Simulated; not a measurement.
# How long does CCSD(T) take for C4H12SW?

C4H12SW has 18 atoms, and is taken here as neutral and with spin multiplicity 1. A run at the CCSD(T)/def2-SVP level (166 basis functions) finished in 37 s, on 4 threads of an Intel Xeon Platinum 8581C (Emerald Rapids), building on an earlier run.

Neighbour distances: W–S 2.13 Å, W–C 2.14 Å, C–H 1.10 Å. Single points, computed with an electronic-structure code. Settings: no search from other starts; core potential; started from an earlier run. Each run used 4 threads of an Intel Xeon Platinum 8581C (Emerald Rapids).

| Method | Basis | Energy (hartree) | Correlation energy (hartree) | HOMO–LUMO gap (eV) | Wall time | Notes |
| --- | --- | --- | --- | --- | --- | --- |
| PBE-D4 | def2-TZVP (273 functions) | −624.68436 | – | 1.94 | 2.3 s |  |
| r²SCAN-D4 | def2-TZVP (273 functions) | −624.94598 | – | 2.39 | 4.2 s |  |
| B3LYP-D4 | def2-TZVP (273 functions) | −625.10494 | – | 3.64 | 3.7 s |  |
| BHLYP-D4 | def2-TZVP (273 functions) | −624.78191 | – | 6.30 | 3.9 s |  |
| ωB97M-V | def2-TZVP (273 functions) | −624.78981 | – | 8.44 | 11 s |  |
| MP2 | def2-TZVP (273 functions) | −623.74160 | −1.32163 | – | 4.4 s | 9 frozen orbitals |
| RPA@PBE | def2-TZVP (273 functions) | −624.41272 | −2.07664 | – | 8.0 s | 9 frozen orbitals |
| CCSD(T) | def2-SVP (166 functions) | −623.27548 | −1.19548 | – | 37 s | 9 frozen orbitals |

No ratio to PBE-D4/def2-TZVP is drawn for the higher levels, because of different settings or a start from an earlier run.

The CCSD(T)/def2-SVP run was launched with `dft run in.yaml --threads 4 --pin off --events-out ev --progress --plain --max-ram 4787MiB`.

Each time is the wall time of a single run on a host shared with other jobs, which makes it rough. The times of the program are those of a development build of December 2026. The results hold for the settings shown, and need not be converged.
